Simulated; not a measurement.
# How long does r²SCAN take for VRh?

The system is a crystal of composition VRh. A relaxation of cell and atoms at the r²SCAN level (4 atoms, 10×10×16 k mesh) needed 73 s, on 4 threads of an Intel Xeon Platinum 8488C (Sapphire Rapids). Every run below took under five minutes.

Starting cell: 4 atoms, space group Cmmm, edges of 4.452, 4.452 and 2.779 Å, angles of 90°, 90° and 97.5°, 13.65 Å³ per atom. Relaxations of cell and atoms, run with an electronic-structure code. Settings: a 10×10×16 k mesh; no spin polarisation.

| Method | Basis | Relaxed volume (Å³/atom) | Gap (eV) | Wall time | Hardware |
| --- | --- | --- | --- | --- | --- |
| PBE | PAW, 420 eV | 13.65 | none | 89 s | 1 thread, Intel Xeon Platinum 8488C (Sapphire Rapids) |
| r²SCAN | PAW, 500 eV | 13.38 | none | 73 s | 4 threads, Intel Xeon Platinum 8488C (Sapphire Rapids) |

No ratio is drawn from the two times, since the runs differ in hardware and settings.

The r²SCAN run was launched with `dft run input.yaml --threads 4 --pin off --max-ram 8192MiB --backend cpu --events-out ev --progress --plain --runs-dir out`.

Each time is the wall time of a single run on a shared host, where other jobs can slow it. The times of the program are those of a development build of December 2026. Results belong to these settings; their convergence is not shown here.
